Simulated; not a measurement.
# The cost of calculations on ZrP2

The system is a crystal of composition ZrP2. A run at the HSE06 level (12 atoms, 2×4×2 k mesh) needed 2.6 min, on 4 threads of an Intel Xeon Platinum 8259CL (Cascade Lake). Every run below took under five minutes.

Cell: 12 atoms, space group Pnma, edges of 6.518, 3.530 and 8.791 Å, angles of 90°, 16.86 Å³ per atom. Single points with forces and stress, computed with an electronic-structure code. Settings: no spin polarisation. Hardware for each run: 4 threads of an Intel Xeon Platinum 8259CL (Cascade Lake).
- PBE (plane waves to 420 eV with PAW; 4×8×4 mesh; also bands on a path and fields on a grid): 18 s; no gap, pressure −0.2 GPa, largest force 0.194 eV/Å
- r²SCAN (plane waves to 500 eV with PAW; 4×8×4 mesh; also bands on a path): 21 s; no gap, pressure −0.1 GPa, largest force 0.034 eV/Å
- HSE06 (plane waves to 420 eV with PAW; 2×4×2 mesh; also bands on a path): 2.6 min; no gap, pressure −2.1 GPa, largest force 0.261 eV/Å
- PBE0 (plane waves to 420 eV with PAW; 2×4×2 mesh; also fields on a grid): 2.0 min; no gap, pressure −2.2 GPa, largest force 0.276 eV/Å

No ratio to PBE is drawn for r²SCAN, HSE06 or PBE0, since the runs differ in settings.

Starting cell: 12 atoms, space group Pnma, edges of 6.503, 3.522 and 8.804 Å, angles of 90°, 16.80 Å³ per atom. Relaxations of cell and atoms, run with an electronic-structure code. Settings: a 4×6×4 k mesh; no spin polarisation. Each run used 4 threads of an Intel Xeon Platinum 8259CL (Cascade Lake).
- PBEsol (plane waves to 420 eV with PAW): 45 s; relaxed volume 16.22 Å³/atom, no gap
- r²SCAN (plane waves to 500 eV with PAW): 74 s; relaxed volume 16.86 Å³/atom, no gap

No cost ratio is given, since the runs differ in settings.

The HSE06 run was launched with `dft run input.yaml --threads 4 --pin off --max-ram 7372MiB --backend cpu --events-out ev --progress --plain --runs-dir out`.

Times are wall-clock times, each measured once on a host shared with other jobs, which makes it rough. The program was a development build of December 2026, and later builds may differ in speed. The 2×4×2 mesh is coarse, and a denser one would cost more. Results belong to these settings; their convergence is not shown here.
